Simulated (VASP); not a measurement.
# What PBE and HSE06 cost for Al63N64

The system is a supercell of composition Al63N64 with a charge of −3 per cell. A run at the HSE06 level (127 atoms, 1×1×1 k mesh) needed 11 min in VASP, on one NVIDIA H100 GPU and 1 MPI rank on an AMD EPYC 7R13 (Zen 3).

Cell: 127 atoms, edges of 11.748, 11.748 and 12.452 Å, angles of 105.4°, 105.4° and 116°, 10.53 Å³ per atom. Single points with forces and stress, computed with VASP 6.6.1. Settings: plane waves to 520 eV with PAW (Al, N); a 1×1×1 k mesh; no spin polarisation. Each run used one NVIDIA H100 GPU and 1 MPI rank on an AMD EPYC 7R13 (Zen 3).
- PBE: 2.5 min; largest force 0.014 eV/Å
- HSE06 (PRECFOCK = Fast): 11 min; largest force 0.260 eV/Å

No ratio is drawn from the two times, since the runs differ in settings. The time of HSE06 includes a first step with PBE, which took 1.8 min.

Each step of the HSE06 run was launched with `mpirun -np 1 vasp_gam > vasp.out`.

Times are wall-clock times, each measured once on a shared host, where other jobs can slow it. Other jobs may have used the GPU too. Results belong to these settings; their convergence is not shown here.
